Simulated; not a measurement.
# C2H6AlN: results and run times by method

C2H6AlN has 10 atoms, and is taken here with a charge of −1 and with spin multiplicity 2. A run at the ωB97M-V/aug-cc-pVTZ level (326 basis functions) finished in 73 s, on 2 threads of an Arm Neoverse V1. Every run below took under five minutes.

Neighbour distances include: Al–C 1.99 Å, C–N 1.28 Å, C–C 1.50 Å, Al–H 1.59 Å. Single point with forces, run with an electronic-structure code. Settings: 6-31++G** (112 functions); unrestricted; scalar-relativistic. PBE-QIDH (8 frozen orbitals) took 15 s on 2 threads of an Arm Neoverse V1. Result: energy −376.99504 hartree.

Another geometry was used too. Neighbour distances include: Al–C 1.71 Å, C–N 1.40 Å, C–C 1.55 Å, Al–H 1.53 to 1.63 Å. The geometry need not be a minimum. Single point with forces, run with an electronic-structure code. Settings: aug-cc-pVTZ (326 functions); unrestricted. ωB97M-V took 73 s on 2 threads of an Arm Neoverse V1. Result: energy −376.85891 hartree.

The ωB97M-V/aug-cc-pVTZ run was launched with `dft run in.yaml --threads 2 --pin off --events-out ev --progress --plain --max-ram 4352MiB`.

Each time is the wall time of a single run on a host shared with other jobs, which makes it rough. The times of the program are those of a development build of December 2026. Unless noted, its times include a search for a lower state from other starts. Results belong to these settings; their convergence is not shown here.
